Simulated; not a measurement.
W25Se48: results and run times by method

The system is a supercell of composition W25Se48 with a charge of +3 per cell. A run at the HSE06 level (73 atoms, 1×1×1 shifted k mesh) needed 4.5 min, on one NVIDIA H100 GPU and 4 threads of an AMD EPYC 7R13 (Zen 3), building on an earlier run. Every run below took under five minutes.

Cell: 73 atoms, edges of 11.258, 11.258 and 12.826 Å, angles of 90°, 90° and 120°, 19.29 Å³ per atom. Single points with forces, computed with an electronic-structure code. Settings: spin-polarised; total moment held. Each one ran with one NVIDIA H100 GPU and 4 threads of an AMD EPYC 7R13 (Zen 3).

Method  Basis                         k mesh         Gap (eV)  Largest force (eV/Å)  Net moment (μB)  Wall time  Notes
PBE     PAW (an earlier set), 420 eV  1×1×1 shifted  0.31      0.024                 1.00             17 s       started from an earlier run
r²SCAN  PAW (an earlier set), 500 eV  2×2×2 shifted  0.74      0.376                 1.00             89 s
HSE06   PAW (an earlier set), 420 eV  1×1×1 shifted  –         0.581                 –                4.5 min    started from an earlier run; also populations, field gradients and analysis of states

No ratio to PBE is drawn for r²SCAN or HSE06, since the runs differ in settings. At one k point in this cell, the results of HSE06 may be off.

Each time is the wall time of a single run on a shared host, where other jobs can slow it. Other jobs may have used the GPU too. The times of the program are those of a development build of December 2026. With spin, its times can include a search for a lower state. Gaps lie between the cell's highest filled and lowest empty level on the k mesh. Results belong to these settings; their convergence is not shown here.
